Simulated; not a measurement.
# Ge4H2O9: results and run times by method

Ge4H2O9 has 15 atoms, and is taken here as neutral and with spin multiplicity 3, which need not be its ground state. A run at the PBE0-D4/def2-SVP level (264 basis functions) needed 1.7 min, on 4 threads of an Intel Xeon at 2.5 GHz.

Neighbour distances: Ge–Ge 2.54 Å, Ge–O 1.64 to 1.86 Å, O–H 0.98 to 1.00 Å. Single points, computed with an electronic-structure code. Settings: def2-SVP (264 functions); unrestricted; no search from other starts. Each one ran with 4 threads of an Intel Xeon at 2.5 GHz.

| Method | Energy (hartree) | Wall time | Notes |
| --- | --- | --- | --- |
| PBE-D4 | −8982.86314 | 33 s | started from an earlier run |
| r²SCAN-D4 | −8984.42143 | 2.8 min | started from an earlier run |
| PBE0-D4 | −8982.99546 | 1.7 min |  |

No ratio to PBE-D4 is drawn for r²SCAN-D4 or PBE0-D4, because of different settings or a start from an earlier run.

The PBE0-D4 run was launched with `dft run in.yaml --threads 4 --pin off --events-out ev --progress --plain --max-ram 6963MiB`.

Times are wall-clock times, each measured once on a shared host, where other jobs can slow it. The program was a development build of December 2026, and later builds may differ in speed. The results hold for the settings shown, and need not be converged.
